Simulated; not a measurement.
# SiNS at 12 levels of theory: results, times and hardware

SiNS has 3 atoms, and is taken here as neutral and with spin multiplicity 4, which need not be its ground state. A run at the CCSDT(Q)/cc-pVDZ level (50 basis functions) finished in 2.4 min, on 1 thread of an AMD EPYC. Every run below took under five minutes.

Neighbour distances: N–S 1.57 Å, Si–N 1.59 Å. Single points, computed with an electronic-structure code. Settings: unrestricted. Each one ran with 1 thread of an AMD EPYC.

| Method | Basis | Energy (hartree) | Correlation energy (hartree) | Wall time | Notes |
| --- | --- | --- | --- | --- | --- |
| BLYP | cc-pVDZ (50 functions) | −742.29126 | – | 14 s |  |
| PBE | cc-pVDZ (50 functions) | −741.91859 | – | 15 s |  |
| r²SCAN | cc-pVDZ (50 functions) | −742.21115 | – | 29 s |  |
| HF | cc-pVDZ (50 functions) | −740.79778 | – | 11 s |  |
| B3LYP | cc-pVDZ (50 functions) | −742.32773 | – | 6.5 s |  |
| PBE0 | cc-pVDZ (50 functions) | −741.97057 | – | 5.5 s |  |
| ωB97M-V | cc-pVDZ (50 functions) | −742.23911 | – | 17 s |  |
| PBE-QIDH | cc-pVDZ (50 functions) | −741.74766 | – | 8.0 s | 11 frozen orbitals |
| RPA@PBE | cc-pVDZ (50 functions) | −741.31759 | −0.55047 | 25 s | 11 frozen orbitals |
| CCSD(T) | cc-pVDZ (50 functions) | −741.16467 | −0.36690 | 27 s | 11 frozen orbitals |
| CCSDT | STO-3G (23 functions) | −733.80864 | −0.11536 | 3.9 s | 11 frozen orbitals; no search from other starts; scalar-relativistic |
| CCSDT(Q) | cc-pVDZ (50 functions) | −741.16740 | −0.36962 | 2.4 min | 11 frozen orbitals |

No ratio to PBE/cc-pVDZ is drawn for the higher levels, because of different settings or searches for a lower state. CCSDT(Q)/cc-pVDZ lies 2.73 millihartree below CCSD(T)/cc-pVDZ. The T1 diagnostic reaches 0.055, so coupled cluster is less dependable here than usual. A busy host probably lengthened the runs of HF/cc-pVDZ and CCSD(T)/cc-pVDZ.

The CCSDT(Q)/cc-pVDZ run was launched with `dft run in.yaml --threads 1 --pin off --events-out ev --progress --plain --max-ram 2393MiB`.

Each time is the wall time of a single run on a host shared with other jobs, which makes it rough. The times of the program are those of a development build of December 2026. Unless noted, its times include a search for a lower state from other starts. The results hold for the settings shown, and need not be converged.
